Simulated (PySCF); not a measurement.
# C6H4ClFS at 2 levels of theory: results, times and hardware

C6H4ClFS (SMILES C=Cc1cc(F)c(Cl)s1) has 13 atoms, and is taken here as neutral and with spin multiplicity 1. A run at the B3LYP/def2-SVP level (154 basis functions) needed 19 s in PySCF, on 1 thread of an Arm Neoverse N1.

Neighbour distances include: C–Cl 1.71 Å, C–S 1.73 to 1.74 Å, C–F 1.34 Å, C–C 1.33 to 1.44 Å. NMR calculation, run with PySCF 2.14.0 (with in-house routines). Settings: pcSseg-1 (187 functions); density fitting; continuum solvent, chloroform. B97-2 took 49 s on 1 thread of an Arm Neoverse N1. Result: mean C shielding 54.6 ppm, mean H shielding 25.32 ppm, HOMO–LUMO gap 4.58 eV.

The geometry is the same as above. Single point, run with PySCF 2.14.0 (with in-house routines). Settings: def2-SVP (154 functions); density fitting; continuum solvent, chloroform. B3LYP took 19 s on 1 thread of an Arm Neoverse N1. Result: energy −1188.74448 hartree, HOMO–LUMO gap 4.49 eV, dipole 2.45 D.

Times are wall-clock times, each measured once on a host shared with other jobs, which makes it rough. The results hold for the settings shown, and need not be converged.
